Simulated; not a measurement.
# CH4OSZn: results and run times by method

CH4OSZn has 8 atoms, and is taken here as neutral and with spin multiplicity 1. A run at the r²SCAN-D4/def2-SVP level (97 basis functions) took 1.9 s, on 2 threads of an Arm Neoverse V1.

Neighbour distances include: Zn–O 2.25 Å, C–S 1.72 Å, C–O 1.21 Å, Zn–H 1.48 to 1.53 Å. Single points, run with an electronic-structure code. Each run used 2 threads of an Arm Neoverse V1.

| Method | Basis | Energy (hartree) | Wall time | Notes |
| --- | --- | --- | --- | --- |
| r²SCAN-D4 | def2-SVP (97 functions) | −2292.71608 | 1.9 s | no search from other starts |
| HF | STO-3G (41 functions) | −2263.86840 | 1.4 s |  |

No cost ratio is given, since the runs differ in settings.

The r²SCAN-D4/def2-SVP run was launched with `dft run input.yaml --threads 2 --pin off --max-ram 4350MiB --events-out events.jsonl --progress --plain --runs-dir runs`.

Times are wall-clock times, each measured once on a shared host, where other jobs can slow it. The times of the program are those of a development build of December 2026. Unless noted, its times include a search for a lower state from other starts. The results hold for the settings shown, and need not be converged.
